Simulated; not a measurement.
# How long does r²SCAN take for InH3SeOF?

InH3SeOF has 7 atoms, and is taken here with a charge of +1 and with spin multiplicity 1. A run at the r²SCAN-D4/def2-SVP level (101 basis functions) needed 2.2 s, on 2 threads of an Arm Neoverse V1. Every run below took under ten seconds.

Neighbour distances include: In–O 2.38 Å, Se–F 1.85 Å, Se–O 2.11 Å, Se–H 1.45 to 1.51 Å. Single points, computed with an electronic-structure code. Each run used 2 threads of an Arm Neoverse V1.

| Method | Basis | Energy (hartree) | Wall time | Notes |
| --- | --- | --- | --- | --- |
| r²SCAN-D4 | def2-SVP (101 functions) | −2767.83438 | 2.2 s | no search from other starts; core potential |
| HF | STO-3G (58 functions) | −8229.72055 | 0.66 s |  |

No cost ratio is given, since the runs differ in settings.

The r²SCAN-D4/def2-SVP run was launched with `dft run input.yaml --threads 2 --pin off --max-ram 4350MiB --events-out events.jsonl --progress --plain --runs-dir runs`.

Each time is the wall time of a single run on a shared host, where other jobs can slow it. The times of the program are those of a development build of December 2026. Unless noted, its times include a search for a lower state from other starts. The results hold for the settings shown, and need not be converged.
